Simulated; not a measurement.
# Timings for NiAs2O6: PBE, r²SCAN and more

The system is a crystal of composition NiAs2O6. A run at the r²SCAN level (9 atoms, 6×6×6 k mesh) took 8.2 s, on 2 threads of an AMD EPYC 7B13 (Zen 3). Every run below took under a minute.

Cell: 9 atoms, space group P-31m, edges of 4.776, 4.776 and 4.420 Å, angles of 90°, 90° and 120°, 9.70 Å³ per atom. Single points with forces and stress, computed with an electronic-structure code.
- PBE (plane waves to 420 eV with PAW; 6×6×6 mesh; no spin polarisation): 3.6 s on 2 threads of an AMD EPYC 7B13 (Zen 3); no gap, pressure 9.1 GPa, largest force 0.633 eV/Å
- PBEsol (plane waves to 420 eV with PAW; 6×6×4 mesh; spin-polarised; also populations): 23 s on 1 thread of an Arm Neoverse V1; gap 1.05 eV, pressure 1.6 GPa, largest force 0.380 eV/Å, net moment 2.00 μB
- r²SCAN (plane waves to 500 eV with PAW; 6×6×6 mesh; no spin polarisation): 8.2 s on 2 threads of an AMD EPYC 7B13 (Zen 3); no gap, pressure −0.4 GPa, largest force 0.190 eV/Å

No ratio to PBE is drawn for r²SCAN, since the runs differ in settings.

The r²SCAN run was launched with `dft run input.yaml --threads 2 --pin off --max-ram 5120MiB --backend cpu --events-out ev --progress --plain --runs-dir out`.

Times are wall-clock times, each measured once on a host shared with other jobs, which makes it rough. The program was a development build of December 2026, and later builds may differ in speed. Gaps are read on the k mesh, which can miss the band edges. Results belong to these settings; their convergence is not shown here.
